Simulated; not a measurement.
# Timings for Cs3Sc2: PBE and r²SCAN

The system is a crystal of composition Cs3Sc2. A run at the r²SCAN level (10 atoms, 6×6×1 k mesh) needed 4.1 min, on 1 thread of an AMD EPYC 9R45 (Zen 5). Every run below took under ten minutes.

Cell: 10 atoms, space group P-3m1, edges of 5.247, 5.247 and 31.798 Å, angles of 90°, 90° and 120°, 75.82 Å³ per atom. Single points with forces, stress and populations, run with an electronic-structure code. Settings: a 6×6×1 k mesh; spin-polarised. Each run used 1 thread of an AMD EPYC 9R45 (Zen 5).

| Method | Basis | Gap (eV) | Pressure (GPa) | Largest force (eV/Å) | Net moment (μB) | Wall time | Notes |
| --- | --- | --- | --- | --- | --- | --- | --- |
| PBE | PAW, 420 eV | none | 0.0 | 0.002 | 1.53 | 6.0 min | also bands on a path, DOS, Bader charges and fields on a grid |
| r²SCAN | PAW, 500 eV | none | 0.2 | 0.047 | 0.34 | 4.1 min |  |

No cost ratio is given, since the runs differ in settings.

The r²SCAN run was launched with `dft run input.yaml --threads 1 --pin off --max-ram 2560MiB --backend cpu --events-out ev --progress --plain --runs-dir out`.

Times are wall-clock times, each measured once on a host shared with other jobs, which makes it rough. The program was a development build of December 2026, and later builds may differ in speed. With spin, its times can include a search for a lower state. Some runs may not have reached the lowest state. Results belong to these settings; their convergence is not shown here.
